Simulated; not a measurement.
How long does PBE0 take for GaGe18H28?

GaGe18H28 has 47 atoms, and is taken here with a charge of +1 and with spin multiplicity 1. A run at the PBE0-D4/def2-TZVP level (1080 basis functions) needed 9.5 s, on one NVIDIA H100 GPU and 11 threads of an AMD EPYC 7R13 (Zen 3). Every run below took under ten seconds.

Neighbour distances: Ge–Ge 2.45 to 2.48 Å, Ga–Ge 2.44 to 2.54 Å, Ge–H 1.55 to 1.56 Å. Single points, computed with an electronic-structure code. Settings: def2-TZVP (1080 functions); no search from other starts; density fitting. Hardware for each run: one NVIDIA H100 GPU and 11 threads of an AMD EPYC 7R13 (Zen 3).

Method   Energy (hartree)  HOMO–LUMO gap (eV)  Wall time  Notes
PBE-D4   −39321.97586      0.45                6.0 s      started from an earlier run
B97M-V   −39320.51225      0.60                9.0 s      started from an earlier run
PBE0-D4  −39323.00469      1.70                9.5 s

No ratio to PBE-D4 is drawn for B97M-V or PBE0-D4, because of different settings or a start from an earlier run.

The PBE0-D4 run was launched with:
    dft run in.yaml --threads 11 --pin off --events-out ev --progress --plain --max-ram 110592MiB --backend cuda --devices 0, --max-vram 75GiB

Times are wall-clock times, each measured once on a shared host, where other jobs can slow it. The times of the program are those of a development build of December 2026. The results hold for the settings shown, and need not be converged.
